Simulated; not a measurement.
# AlGeHTeO: results and run times by method

AlGeHTeO (SMILES [OH][Al]1[Ge]#[Te]1) has 5 atoms, and is taken here as neutral and with spin multiplicity 3, which need not be its ground state. A run at the r²SCAN-D4/def2-SVP level (95 basis functions) took 15 s, on 1 thread of an AMD EPYC (Zen 3).

Neighbour distances include: Ge–Te 2.73 Å, Al–Te 2.56 Å, Al–Ge 2.40 Å, Al–O 1.65 Å. Single points, run with an electronic-structure code. Settings: unrestricted. Each one ran with 1 thread of an AMD EPYC (Zen 3).

| Method | Basis | Energy (hartree) | Wall time | Notes |
| --- | --- | --- | --- | --- |
| r²SCAN-D4 | def2-SVP (95 functions) | −2662.98503 | 15 s | no search from other starts; core potential |
| HF | STO-3G (60 functions) | −8912.32120 | 24 s |  |

No cost ratio is given, since the runs differ in settings.

The r²SCAN-D4/def2-SVP run was launched with `dft run input.yaml --threads 1 --pin off --max-ram 2610MiB --events-out events.jsonl --progress --plain --runs-dir runs`.

Each time is the wall time of a single run on a host shared with other jobs, which makes it rough. The times of the program are those of a development build of December 2026. Unless noted, its times include a search for a lower state from other starts. The results hold for the settings shown, and need not be converged.
